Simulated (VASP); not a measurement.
# ZrS (Fm-3m) in VASP: elastic constants with LDA

Aim: the elastic constants of ZrS with LDA.

Program: VASP 6.6.1. These are calculated values, not measurements. Logs are shortened: lines on timing, memory, paths and dates and some standing lists are left out, and cuts for length are marked.

### 1 The crystal as given

Symmetry: Fm-3m, No. 225, cubic system. Conventional cell: a = 5.136 Å, b = 5.136 Å, c = 5.136 Å, α = 90.00°, β = 90.00°, γ = 90.00°. Zr (site symmetry m-3m) is surrounded by 6 S at 2.57 Å. S (site symmetry m-3m) has 6 Zr at 2.57 Å as nearest neighbours.

### 2 Elastic constants, LDA

The input, INCAR:

```
SYSTEM = ZrS
ALGO = Normal
EDIFF = 1E-8
ENCUT = 600
IBRION = 6
ISIF = 3
ISMEAR = -1
LASPH = .True.
LCHARG = .False.
LREAL = .False.
LWAVE = .False.
NBANDS = 16
NELM = 100
NFREE = 2
NSW = 1
POTIM = 0.015
PREC = Accurate
SIGMA = 0.15
```

The input, KPOINTS:

```
k-points
0
Gamma
  3 3 3
  0 0 0
```

The input, POSCAR:

```
ZrS
1.0
    0.0000000000      2.5682303311      2.5682303311
    2.5682303311      0.0000000000      2.5682303311
    2.5682303311      2.5682303311      0.0000000000
Zr S
1 1
Direct
    0.0000000000      0.0000000000      0.0000000000
    0.5000000000      0.5000000000      0.5000000000
```

Potentials or basis: VASP PAW LDA potentials, release 64 (Zr_sv, S).

Command:

```sh
> cat potpaw_LDA.64/Zr_sv/POTCAR potpaw_LDA.64/S/POTCAR > POTCAR
> mpirun -np 1 vasp_std > vasp.out
```

OUTCAR:

```text
SYSTEM = ZrS
   EDIFF = 1E-8
   ENCUT = 600
   IBRION = 6
   ISIF = 3
   ISMEAR = -1
   LASPH = .True.
   LREAL = .False.
   NELM = 100
   NFREE = 2
   NSW = 1
   POTIM = 0.015
   PREC = Accurate

 ion  position               nearest neighbor table
   1  0.000  0.000  0.000-   2 2.57   2 2.57   2 2.57   2 2.57   2 2.57   2 2.57
   2  0.500  0.500  0.500-   1 2.57   1 2.57   1 2.57   1 2.57   1 2.57   1 2.57

  LATTYP: Found a face centered cubic cell.
 ALAT       =     5.1364606622

  Lattice vectors:

 A1 = (   0.0000000000,   2.5682303311,   2.5682303311)
 A2 = (   2.5682303311,   0.0000000000,   2.5682303311)
 A3 = (   2.5682303311,   2.5682303311,   0.0000000000)

Analysis of symmetry for initial positions (statically):
=====================================================================
 Subroutine PRICEL returns:
 Original cell was already a primitive cell.

 Routine SETGRP: Setting up the symmetry group for a
 face centered cubic supercell.

 Subroutine GETGRP returns: Found 48 space group operations
 (whereof 48 operations were pure point group operations)
 out of a pool of 48 trial point group operations.

The static configuration has the point symmetry O_h .

Analysis of symmetry for dynamics (positions and initial velocities):
=====================================================================
 Subroutine PRICEL returns:
 Original cell was already a primitive cell.

 Routine SETGRP: Setting up the symmetry group for a
 face centered cubic supercell.

 Subroutine GETGRP returns: Found 48 space group operations
 (whereof 48 operations were pure point group operations)
 out of a pool of 48 trial point group operations.

The dynamic configuration has the point symmetry O_h .

 Subroutine INISYM returns: Found 48 space group operations
 (whereof 48 operations are pure point group operations),
 and found     1 'primitive' translations

----------------------------------------------------------------------------------------

                                     Primitive cell

  volume of cell :      33.8791

  direct lattice vectors                    reciprocal lattice vectors
     0.000000000  2.568230331  2.568230331    -0.194686588  0.194686588  0.194686588
     2.568230331  0.000000000  2.568230331     0.194686588 -0.194686588  0.194686588
     2.568230331  2.568230331  0.000000000     0.194686588  0.194686588 -0.194686588

  length of vectors
     3.632026166  3.632026166  3.632026166     0.337207062  0.337207062  0.337207062

  position of ions in fractional coordinates (direct lattice)
     0.000000000  0.000000000  0.000000000
     0.500000000  0.500000000  0.500000000

  ion indices of the primitive-cell ions
   primitive index   ion index
                 1           1
                 2           2

----------------------------------------------------------------------------------------

 KPOINTS: k-points

Automatic generation of k-mesh.
 Grid dimensions read from file:
 generate k-points for:    3    3    3

 Generating k-lattice:

  Cartesian coordinates                     Fractional coordinates (reciprocal lattice)
[... 61 lines left out ...]
  Fermi-wavevector in a.u.,A,eV,Ry     =   1.325933  2.505651 23.920393  1.758099
  Thomas-Fermi vector in A             =   2.455358
   LORBIT       =      0    0 simple, 1 ext, 2 COOP (PROOUT), +10 PAW based schemes
   GGA     = CA    functional components
   LHFCALC =     F    Hartree Fock is set to
   AEXX    =    0.0000 exact exchange contribution
   IVDW    =     0    specifies the selected vdW correction
   LEPSILON=     F    determine dielectric tensor
   LRPA    =     F    only Hartree local field effects (RPA)
 finite differences with symmetry
 non-spin polarized calculation
  energy-cutoff  :      600.00
  volume of cell :       33.88
 maximum number of plane-waves:      1141
 NGX is ok and might be reduce to    30
   NGX = 15   NGY = 15   NGZ = 15

--------------------------------------- Ionic step        1  -------------------------------------------

 number of electron      18.0000001 magnetization

 Free energy of the ion-electron system (eV)
  ---------------------------------------------------
  ext. energy  EPLUGINS =         0.00000000
  ---------------------------------------------------
  free energy    TOTEN  =       -17.01686553 eV

  energy without entropy =      -16.87623319  energy(sigma->0) =      -16.94654936

------------------------ aborting loop because EDIFF is reached ----------------------------------------

  FORCE on cell =-STRESS in cart. coord.  units (eV):
  Direction    XX          YY          ZZ          XY          YZ          ZX
  --------------------------------------------------------------------------------------
  -------------------------------------------------------------------------------------
  Total        0.5290129      0.5290129      0.5290129      0.0000000      0.0000000      0.0000000
  in kB       25.0175606     25.0175606     25.0175606      0.0000000      0.0000000      0.0000000
  external PRESSURE =      25.0175606 kB  Pullay stress =       0.0000000 kB
[... 89 lines left out ...]
  FREE ENERGIE OF THE ION-ELECTRON SYSTEM (eV)
  ---------------------------------------------------
  free  energy   TOTEN  =       -16.9982804348 eV

  energy  without entropy=      -16.8592159882  energy(sigma->0) =      -16.92874821

[... ionic steps 4 to 14 ...]

--------------------------------------- Ionic step       15  -------------------------------------------

 number of electron      18.0000001 magnetization

------------------------ aborting loop because EDIFF is reached ----------------------------------------
[... 67 lines left out ...]
--------------------------------------- Ionic step       17  -------------------------------------------

 number of electron      18.0000000 magnetization

 Free energy of the ion-electron system (eV)
  ---------------------------------------------------
  ext. energy  EPLUGINS =         0.00000000
  ---------------------------------------------------
  free energy    TOTEN  =       -17.01543060 eV

  energy without entropy =      -16.87478788  energy(sigma->0) =      -16.94510924

 E-fermi :  11.3246     XC(G=0): -11.8469

 val. band max:       10.8360280895   @ k =   0.0000  -0.3333   0.3333
 cond. band min:      11.4366570611   @ k =   0.3333   0.0000   0.0000
 fundamental gap:      0.6006289716
 Fermi energy:        11.3246120142

 k-point     1 :       0.0000    0.0000    0.0000
  band No.  band energies     occupation
      1     -38.2079      2.00000
      2     -16.3267      2.00000
      3     -16.3265      2.00000
      4     -16.3265      2.00000
      5      -4.6467      2.00000
      6       7.8976      2.00000
[... 132 lines left out ...]
  FREE ENERGIE OF THE ION-ELECTRON SYSTEM (eV)
  ---------------------------------------------------
  free  energy   TOTEN  =       -17.0154305968 eV

  energy  without entropy=      -16.8747878764  energy(sigma->0) =      -16.94510924

 INTERNAL STRAIN TENSORS FROM STRAINED CELLS
 ============================================

 INTERNAL STRAIN TENSOR FOR ION    1 for displacements in x,y,z  (eV/Angst):
          X           Y           Z          XY          YZ          ZX
  --------------------------------------------------------------------------------
  x    -0.00000     0.00000     0.00000     0.00000    -0.00000    -0.00000
  y     0.00000     0.00000    -0.00000    -0.00000     0.00000    -0.00000
  z    -0.00000     0.00000     0.00000    -0.00000    -0.00000    -0.00000

 INTERNAL STRAIN TENSORS FROM DISPLACED ATOMS
 ============================================

 INTERNAL STRAIN TENSOR FOR ION    1 for displacements in x,y,z  (eV/Angst):
          X           Y           Z          XY          YZ          ZX
  --------------------------------------------------------------------------------
  x     0.00000     0.00000     0.00000     0.00000     0.00000     0.00000
  y     0.00000     0.00000     0.00000     0.00000     0.00000     0.00000
  z     0.00000     0.00000     0.00000     0.00000     0.00000     0.00000

 INTERNAL STRAIN TENSOR FOR ION    2 for displacements in x,y,z  (eV/Angst):
          X           Y           Z          XY          YZ          ZX
  --------------------------------------------------------------------------------
  x     0.00000     0.00000     0.00000     0.00000     0.00000     0.00000
  y     0.00000     0.00000     0.00000     0.00000     0.00000     0.00000
  z     0.00000     0.00000     0.00000     0.00000     0.00000     0.00000

 Eigenvectors and eigenvalues of the dynamical matrix
 ----------------------------------------------------

   1 f  =   11.460317 THz    72.007296 2PiTHz  382.275033 cm-1    47.396042 meV
             X         Y         Z           dx          dy          dz
      0.000000  0.000000  0.000000     0.510012    0.000000    0.000000
      2.568230  2.568230  2.568230    -0.860167    0.000000    0.000000
[... 21 lines left out ...]
   6 f/i=    0.000343 THz     0.002154 2PiTHz    0.011435 cm-1     0.001418 meV
             X         Y         Z           dx          dy          dz
      0.000000  0.000000  0.000000    -0.063018    0.059172   -0.855813
      2.568230  2.568230  2.568230    -0.037365    0.035085   -0.507430

--------------------------------------------------------------------------------------------------------

 ELASTIC MODULI CONTR FROM IONIC RELAXATION (kBar)
 Direction    XX          YY          ZZ          XY          YZ          ZX
 --------------------------------------------------------------------------------
 XX           0.0000      0.0000      0.0000      0.0000      0.0000      0.0000
 YY           0.0000      0.0000      0.0000      0.0000      0.0000      0.0000
 ZZ           0.0000      0.0000      0.0000      0.0000      0.0000      0.0000
 XY           0.0000      0.0000      0.0000      0.0000      0.0000      0.0000
 YZ           0.0000      0.0000      0.0000      0.0000      0.0000      0.0000
 ZX           0.0000      0.0000      0.0000      0.0000      0.0000      0.0000
 --------------------------------------------------------------------------------

 TOTAL ELASTIC MODULI (kBar)
 Direction    XX          YY          ZZ          XY          YZ          ZX
 --------------------------------------------------------------------------------
 XX        4206.3815    315.6289    315.6289      0.0000     -0.0000      0.0000
 YY         315.6289   4206.3815    315.6289      0.0000      0.0000      0.0000
 ZZ         315.6289    315.6289   4206.3815      0.0000      0.0000      0.0000
 XY           0.0000      0.0000      0.0000    352.2049      0.0000      0.0000
 YZ          -0.0000      0.0000      0.0000      0.0000    352.2049      0.0000
 ZX           0.0000      0.0000      0.0000      0.0000      0.0000    352.2049
 --------------------------------------------------------------------------------
```

It took 45 s on 1 thread of Intel Xeon Platinum 8559C (Emerald Rapids), shared host; peak memory 0.16 GiB.

What came out:

| Quantity | Value |
| --- | --- |
| Elastic constants C11, C12, C44 | 423, 34, 35 GPa |
| Voigt bulk modulus | 164 GPa |
| Highest phonon frequency at Γ, LO-TO splitting left out | 382 cm⁻¹ |

Phonon frequencies in cm⁻¹ (negative: imaginary):
| q point | frequencies |
| --- | --- |
| (0.000, 0.000, 0.000) | 0 0 0 382 382 382 |

Elastic tensor in Voigt notation (GPa, in the Cartesian axes of the cell as first typed):
```
423  34  34   0   0   0
 34 423  34   0   0   0
 34  34 423   0   0   0
  0   0   0  35   0   0
  0   0   0   0  35   0
  0   0   0   0   0  35
```

Clamped-ion elastic tensor (GPa):
```
423  34  34   0   0   0
 34 423  34   0   0   0
 34  34 423   0   0   0
  0   0   0  35   0   0
  0   0   0   0  35   0
  0   0   0   0   0  35
```

Pressure term: the cell is under a pressure of 2.5 GPa, the mean of the first three numbers on the first "in kB" line of OUTCAR. By convention, VASP's IBRION = 6 tables give the curvature of the energy in logarithmic strain, while the moduli and stability follow from the slopes of stress against strain. In a stressed cell the two differ by the pressure in the nine constants of the upper-left block (C11, C12, …, C33). So 2.5 GPa was added to those nine, and the others, such as C44, are unchanged. That makes C11 423 GPa in place of 421, and the Voigt bulk modulus 164 GPa in place of 161. The table in the OUTCAR excerpt is as VASP printed it.

Caveat: the k mesh is coarse (spacing up to 0.71 Å⁻¹), so the values aren't converged; the cell is under stress, which shifts elastic constants.
